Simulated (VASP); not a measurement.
BSi6 at 2 levels of theory: results, times and hardware

The system is a crystal of composition BSi6. A run at the r²SCAN level (7 atoms, 6×6×8 k mesh) finished in 3.7 min in VASP, with 1 MPI rank on an Intel Xeon. Every run below took under five minutes.

Cell: 7 atoms, space group P-4, edges of 5.132, 5.132 and 4.590 Å, angles of 90°, 17.27 Å³ per atom. Single points with forces and stress, run with VASP 6.6.1. Settings: a 6×6×8 k mesh; no spin polarisation. Each run used 1 MPI rank on an Intel Xeon.

Method  Basis                Gap (eV)  Pressure (GPa)  Largest force (eV/Å)  Wall time
PBE     PAW (B, Si), 500 eV  none      −0.1            0.008                 81 s
r²SCAN  PAW (B, Si), 550 eV  none      −1.2            0.260                 3.7 min

No ratio is drawn from the two times, since the runs differ in settings. The time of r²SCAN includes a first step with PBE, which took 72 s.

Each step of the r²SCAN run was launched with:
    mpirun -np 1 vasp_std > vasp.out

Times are wall-clock times, each measured once on a shared host, where other jobs can slow it. Results belong to these settings; their convergence is not shown here.
